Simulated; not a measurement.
# SiNH5Cl2: results and run times by method

SiNH5Cl2 has 9 atoms, and is taken here as neutral and with spin multiplicity 1. A geometry optimisation at the B3LYP-D4/def2-SVP level (93 basis functions) needed 13 s, on 2 threads of an AMD EPYC 9R45 (Zen 5). Every run below took under a minute.

Neighbour distances at the start include: Si–Cl 2.07 Å, Si–N 1.77 Å, Si–H 1.48 Å, N–H 1.01 to 1.02 Å. No bond of normal length joins SiNH3Cl2 and H2, which come within 2.19 Å. Geometry optimisation, computed with an electronic-structure code. Settings: def2-SVP (93 functions). B3LYP-D4 took 13 s on 2 threads of an AMD EPYC 9R45 (Zen 5). Result: energy −1267.38908 hartree, dipole 2.44 D.

Neighbour distances at the start include: Si–Cl 2.06 to 2.07 Å, Si–N 1.77 Å, Si–H 1.46 Å, N–H 1.00 Å. No bond of normal length joins SiNH3Cl2 and H2, which come within 2.20 Å. Geometry optimisation, computed with an electronic-structure code. Settings: def2-SVP (93 functions). HF took 49 s on 1 thread of an Arm Neoverse V1. Result: energy −1264.97402 hartree, dipole 2.56 D.

The B3LYP-D4 run was launched with `dft run input.yaml --threads 2 --pin off --max-ram 3072MiB --backend cpu --events-out ev --progress --plain --runs-dir out`.

Each time is the wall time of a single run on a host shared with other jobs, which makes it rough. The times of the program are those of a development build of December 2026. Unless noted, its times include a search for a lower state from other starts. The results hold for the settings shown, and need not be converged.
